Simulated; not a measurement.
How long does r²SCAN take for CHAlGaSi?

CHAlGaSi (SMILES [Si]=[C]1[AlH][Ga]1) has 5 atoms, and is taken here as neutral and with spin multiplicity 2. A run at the r²SCAN-D4/def2-SVP level (87 basis functions) needed 3.9 s, on 2 threads of an Arm Neoverse V1. Every run below took under a minute.

Neighbour distances include: Ga–Al 2.74 Å, Ga–C 2.13 Å, Si–C 1.77 Å, Al–C 1.96 Å. Single points, computed with an electronic-structure code. Settings: unrestricted. Hardware for each run: 2 threads of an Arm Neoverse V1.

Method     Basis                    Energy (hartree)  Wall time  Notes
r²SCAN-D4  def2-SVP (87 functions)  −2494.85731       3.9 s      no search from other starts
HF         STO-3G (42 functions)    −2463.43670       11 s

No ratio is drawn from the two times, since the runs differ in settings. ⟨S²⟩ of the unrestricted determinant reaches 2.27, against 0.75 for a pure spin state.

The r²SCAN-D4/def2-SVP run was launched with:
    dft run input.yaml --threads 2 --pin off --max-ram 4350MiB --events-out events.jsonl --progress --plain --runs-dir runs

Each time is the wall time of a single run on a host shared with other jobs, which makes it rough. The program was a development build of December 2026, and later builds may differ in speed. Unless noted, its times include a search for a lower state from other starts. The results hold for the settings shown, and need not be converged.
